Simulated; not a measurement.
# How long does PBE0 take for C3H9EuS3?

C3H9EuS3 has 16 atoms, and is taken here with a charge of −1 and with spin multiplicity 8, which need not be its ground state. A run at the PBE0-D4/def2-TZVP level (351 basis functions) needed 51 s, on 4 threads of an Arm Neoverse V2, building on an earlier run. Every run below took under five minutes.

Neighbour distances include: Eu–S 2.69 to 2.72 Å, Eu–C 3.08 to 3.11 Å, C–S 1.82 Å, Eu–H 2.63 to 2.64 Å. Single points, computed with an electronic-structure code. Settings: def2-TZVP (351 functions); unrestricted; no search from other starts; core potential; started from an earlier run. Each one ran with 4 threads of an Arm Neoverse V2.
- PBE-D4: 16 s; energy −2024.36558 hartree
- B97M-V: 74 s; energy −2024.29858 hartree
- PBE0-D4: 51 s; energy −2024.39979 hartree

No ratio to PBE-D4 is drawn for B97M-V or PBE0-D4, because of a start from an earlier run. The highest filled level lies above zero in at least one run, where the extra charge is then held only by the finite basis.

The PBE0-D4 run was launched with `dft run in.yaml --threads 4 --pin off --events-out ev --progress --plain --max-ram 6963MiB`.

Times are wall-clock times, each measured once on a shared host, where other jobs can slow it. The program was a development build of December 2026, and later builds may differ in speed. Results belong to these settings; their convergence is not shown here.
